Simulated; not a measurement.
# The cost of calculations on Ru2Pt

Ru2Pt has 3 atoms, and is taken here as neutral and with spin multiplicity 1. A run at the MP2/def2-TZVP level (120 basis functions) took 7.0 s, on 4 threads of an Arm Neoverse V2, building on an earlier run.

Neighbour distances: Ru–Pt 2.50 Å, Ru–Ru 2.06 Å. Single points, run with an electronic-structure code. Settings: def2-TZVP (120 functions); no search from other starts; core potential; started from an earlier run. Each run used 4 threads of an Arm Neoverse V2.

| Method | Energy (hartree) | Correlation energy (hartree) | HOMO–LUMO gap (eV) | Dipole (D) | Wall time | Notes |
| --- | --- | --- | --- | --- | --- | --- |
| PBE-D4 | −309.18129 | – | – | – | 1.8 s |  |
| r²SCAN-D4 | −309.17314 | – | 0.11 | 1.75 | 3.7 s | also forces |
| B3LYP-D4 | −309.14540 | – | 1.74 | – | 4.1 s |  |
| r²SCAN0-D4 | −308.95348 | – | 2.39 | – | 9.5 s |  |
| ωB97M-V | −308.70938 | – | 6.54 | – | 27 s |  |
| B2PLYP | −308.65325 | – | – | – | 3.9 s | no frozen orbitals |
| MP2 | −307.91357 | −1.54026 | – | – | 7.0 s | no frozen orbitals |

No ratio to PBE-D4 is drawn for the higher levels, because of different settings or a start from an earlier run.

The MP2 run was launched with `dft run in.yaml --threads 4 --pin off --events-out ev --progress --plain --max-ram 3916MiB`.

Times are wall-clock times, each measured once on a shared host, where other jobs can slow it. The times of the program are those of a development build of December 2026. Results belong to these settings; their convergence is not shown here.
